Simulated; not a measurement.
# The cost of calculations on GaBrCl2

GaBrCl2 has 4 atoms, and is taken here as neutral and with spin multiplicity 3, which need not be its ground state. A run at the PBE0-D4/def2-TZVP level (170 basis functions) needed 9.0 s, on 4 threads of an Arm Neoverse V2. Every run below took under a minute.

Neighbour distances: Ga–Br 2.28 Å, Ga–Cl 2.14 Å. Single points, run with an electronic-structure code. Settings: def2-TZVP (170 functions); unrestricted; no search from other starts. Each one ran with 4 threads of an Arm Neoverse V2.
- PBE-D4 (started from an earlier run): 4.2 s; energy −5418.39125 hartree
- r²SCAN-D4 (started from an earlier run): 13 s; energy −5419.34618 hartree
- PBE0-D4: 9.0 s; energy −5418.57192 hartree

No ratio to PBE-D4 is drawn for r²SCAN-D4 or PBE0-D4, because of different settings or a start from an earlier run.

The PBE0-D4 run was launched with `dft run in.yaml --threads 4 --pin off --events-out ev --progress --plain --max-ram 3916MiB`.

Times are wall-clock times, each measured once on a host shared with other jobs, which makes it rough. The program was a development build of December 2026, and later builds may differ in speed. Results belong to these settings; their convergence is not shown here.
